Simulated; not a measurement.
# Timings for Al16CN16: PBE, HSE06 and more

The system is a supercell of composition Al16CN16 with a charge of −1 per cell. A run at the HSE06 level (33 atoms, 1×1×1 shifted k mesh) finished in 41 s, on one NVIDIA H100 GPU and 2 threads of an AMD EPYC 7R13 (Zen 3), building on an earlier run. Every run below took under a minute.

Cell: 33 atoms, edges of 6.260, 6.260 and 10.035 Å, angles of 90°, 90° and 120°, 10.32 Å³ per atom. Single points with forces, run with an electronic-structure code. Settings: a 1×1×1 shifted k mesh; spin-polarised; total moment held. Hardware for each run: one NVIDIA H100 GPU and 2 threads of an AMD EPYC 7R13 (Zen 3).

| Method | Basis | Gap (eV) | Largest force (eV/Å) | Net moment (μB) | Wall time | Notes |
| --- | --- | --- | --- | --- | --- | --- |
| PBE | PAW (an earlier set), 550 eV | 0.80 | 0.027 | 1.00 | 12 s |  |
| r²SCAN | PAW (an earlier set), 500 eV | 1.25 | 0.245 | 1.00 | 16 s |  |
| HSE06 | PAW (an earlier set), 420 eV | 2.19 | 0.379 | 1.00 | 41 s | started from an earlier run; also populations, field gradients and analysis of states |

No ratio to PBE is drawn for r²SCAN or HSE06, since the runs differ in settings.

Each time is the wall time of a single run on a shared host, where other jobs can slow it. Other jobs may have used the GPU too. The times of the program are those of a development build of December 2026. With spin, its times can include a search for a lower state. Gaps lie between the cell's highest filled and lowest empty level on the k mesh. The 1×1×1 mesh is coarse, and a denser one would cost more. Results belong to these settings; their convergence is not shown here.
